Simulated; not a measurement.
# How long does CCSD(T) take for C5H9BCl2?

C5H9BCl2 (SMILES CC=C(C)CB(Cl)Cl) has 17 atoms, and is taken here as neutral and with spin multiplicity 1. A run at the CCSD(T)/def2-SVP level (165 basis functions) needed 64 s, on 4 threads of an Arm Neoverse V1.

Neighbour distances: B–Cl 1.76 to 1.77 Å, C–C 1.35 to 1.53 Å, B–C 1.56 Å, C–H 1.10 Å. Single points, run with an electronic-structure code. Hardware for each run: 4 threads of an Arm Neoverse V1.

| Method | Basis | Energy (hartree) | Correlation energy (hartree) | Wall time | Notes |
| --- | --- | --- | --- | --- | --- |
| MP2 | def2-TZVPP (396 functions) | −1139.76615 | −1.32433 | 16 s | 16 frozen orbitals |
| CCSD(T) | def2-SVP (165 functions) | −1139.06486 | −1.16792 | 64 s | 16 frozen orbitals |

No ratio is drawn from the two times, since the runs differ in settings.

Another geometry was used too. Neighbour distances: B–Cl 1.72 Å, C–C 1.33 to 1.52 Å, B–C 1.59 Å, C–H 1.08 to 1.09 Å. Single point, computed with an electronic-structure code. Settings: def2-SVP (165 functions); no search from other starts. r²SCAN-D4 took 3.0 s on 4 threads of an Arm Neoverse V1. Result: energy −1140.63410 hartree.

The CCSD(T)/def2-SVP run was launched with `dft run input.yaml --threads 4 --pin off --max-ram 7830MiB --events-out events.jsonl --progress --plain --runs-dir runs`.

Each time is the wall time of a single run on a shared host, where other jobs can slow it. The times of the program are those of a development build of December 2026. Unless noted, its times include a search for a lower state from other starts. Results belong to these settings; their convergence is not shown here.
